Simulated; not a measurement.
# CH6BS at 6 levels of theory: results, times and hardware

CH6BS has 9 atoms, and is taken here with a charge of +1 and with spin multiplicity 1. A run at the CCSD(T)/def2-TZVPP level (188 basis functions) took 29 s, on 2 threads of an Arm Neoverse V2.

Neighbour distances include: C–S 1.75 Å, B–C 1.42 Å, S–H 1.35 to 1.36 Å, C–H 1.08 Å. Single points, run with an electronic-structure code. Settings: def2-TZVPP (188 functions). Each run used 2 threads of an Arm Neoverse V2.

| Method | Energy (hartree) | Correlation energy (hartree) | HOMO–LUMO gap (eV) | Wall time | Notes |
| --- | --- | --- | --- | --- | --- |
| PBE-D4 | −464.14283 | – | – | 1.6 s |  |
| r²SCAN-D4 | −464.34061 | – | – | 3.4 s |  |
| B3LYP-D4 | −464.44779 | – | – | 2.1 s |  |
| PBE0-D4 | −464.18637 | – | 5.90 | 2.3 s |  |
| ωB97M-V | −464.33542 | – | – | 7.0 s |  |
| CCSD(T) | −463.77428 | −0.53889 | – | 29 s | 7 frozen orbitals |

With matching settings and hardware, r²SCAN-D4 took about 2.1 times as long as PBE-D4, ωB97M-V about 4.2 times and CCSD(T) about 17 times.

The CCSD(T) run was launched with `dft run in.yaml --threads 2 --pin off --events-out ev --progress --plain --max-ram 4352MiB`.

Times are wall-clock times, each measured once on a shared host, where other jobs can slow it. The program was a development build of December 2026, and later builds may differ in speed. Unless noted, its times include a search for a lower state from other starts. The results hold for the settings shown, and need not be converged.
